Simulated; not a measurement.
# What PBE and r²SCAN cost for LiF

The system is a crystal of composition LiF. A run at the r²SCAN level (12 atoms, 4×6×6 k mesh) finished in 2.5 min, on 1 thread of an Intel Xeon Platinum 8259CL (Cascade Lake). Every run below took under five minutes.

Cell: 12 atoms, space group Aem2, edges of 5.593, 5.435 and 5.435 Å, angles of 127°, 90° and 90°, 10.99 Å³ per atom. Single points with forces, stress, bands on a path, DOS, populations and fields on a grid, run with an electronic-structure code. Settings: a 4×6×6 k mesh; no spin polarisation. Hardware for each run: 1 thread of an Intel Xeon Platinum 8259CL (Cascade Lake).

| Method | Basis | Gap (eV) | Pressure (GPa) | Largest force (eV/Å) | Wall time |
| --- | --- | --- | --- | --- | --- |
| PBE | PAW, 420 eV | 7.24 | 0.0 | 0.004 | 1.7 min |
| r²SCAN | PAW, 500 eV | 7.90 | −2.4 | 0.060 | 2.5 min |

No cost ratio is given, since the runs differ in settings.

The r²SCAN run was launched with `dft run input.yaml --threads 1 --pin off --max-ram 2560MiB --backend cpu --events-out ev --progress --plain --runs-dir out`.

Each time is the wall time of a single run on a shared host, where other jobs can slow it. The program was a development build of December 2026, and later builds may differ in speed. Gaps are read on the k mesh, which can miss the band edges. Results belong to these settings; their convergence is not shown here.
